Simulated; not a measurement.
Timings for HgCdO2: PBE, HSE06 and more

The system is a crystal of composition HgCdO2. A run at the HSE06 level (4 atoms, 6×6×6 k mesh) took 4.3 min, on 2 threads of an Arm Neoverse V1.

Cell: 4 atoms, space group R3m, edges of 6.324 Å, angles of 33.3°, 17.00 Å³ per atom. Single points with forces, stress and bands on a path, run with an electronic-structure code. Settings: no spin polarisation. Each run used 2 threads of an Arm Neoverse V1.

Method  Basis        k mesh  Gap (eV)  Pressure (GPa)  Largest force (eV/Å)  Wall time  Notes
PBE     PAW, 420 eV  8×8×8   none      3.8             0.021                 13 s       also fields on a grid
r²SCAN  PAW, 500 eV  8×8×8   none      0.0             0.001                 19 s
HSE06   PAW, 420 eV  6×6×6   none      −0.2            0.104                 4.3 min

No ratio to PBE is drawn for r²SCAN or HSE06, since the runs differ in settings.

Starting cell: 4 atoms, space group R3m, edges of 6.293 Å, angles of 33.4°, 16.80 Å³ per atom. Relaxation of cell and atoms, computed with an electronic-structure code. Further output: fields on a grid. Settings: plane waves to 500 eV with PAW; an 8×8×8 k mesh; no spin polarisation. r²SCAN+rVV10 took 82 s on 2 threads of an AMD EPYC 7R13 (Zen 3). Result: relaxed volume 16.78 Å³/atom, no gap.

The HSE06 run was launched with:
    dft run input.yaml --threads 2 --pin off --max-ram 2211MiB --backend cpu --events-out ev --progress --plain --runs-dir out

Times are wall-clock times, each measured once on a shared host, where other jobs can slow it. The program was a development build of December 2026, and later builds may differ in speed. Results belong to these settings; their convergence is not shown here.
